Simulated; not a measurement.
How long does CCSD(T) take for ReSe2?

ReSe2 has 3 atoms, and is taken here with a charge of +1 and with spin multiplicity 1. A run at the CCSD(T)/def2-TZVPP level (152 basis functions) needed 64 s, on 4 threads of an Arm Neoverse V2, building on an earlier run. Every run below took under five minutes.

Neighbour distances: Re–Se 2.17 Å. Single points, run with an electronic-structure code. Settings: no search from other starts; core potential; started from an earlier run. Each run used 4 threads of an Arm Neoverse V2.

Method     Basis                       Energy (hartree)  Correlation energy (hartree)  HOMO–LUMO gap (eV)  Wall time  Notes
LDA        def2-TZVP (136 functions)   −4874.18413       –                             0.21                0.75 s
revPBE-D4  def2-TZVP (136 functions)   −4880.82991       –                             0.37                1.2 s
r²SCAN-D4  def2-TZVP (136 functions)   −4881.13914       –                             0.80                3.0 s
LC-ωPBE    def2-TZVP (136 functions)   −4880.41390       –                             7.52                4.0 s
PBE0-D4    def2-TZVP (136 functions)   −4880.53589       –                             2.63                2.0 s
ωB97X-V    def2-TZVP (136 functions)   −4880.60035       –                             7.07                15 s
MP2        def2-TZVP (136 functions)   −4877.90143       −1.00735                      –                   7.5 s      18 frozen orbitals
RPA@PBE    def2-TZVP (136 functions)   −4878.17767       −1.35245                      –                   8.0 s      18 frozen orbitals
CCSD(T)    def2-TZVPP (152 functions)  −4877.98295       −1.08528                      –                   64 s       18 frozen orbitals

No ratio to LDA/def2-TZVP is drawn for the higher levels, because of different settings or a start from an earlier run.

The CCSD(T)/def2-TZVPP run was launched with:
    dft run in.yaml --threads 4 --pin off --events-out ev --progress --plain --max-ram 3916MiB

Times are wall-clock times, each measured once on a host shared with other jobs, which makes it rough. The times of the program are those of a development build of December 2026. Results belong to these settings; their convergence is not shown here.
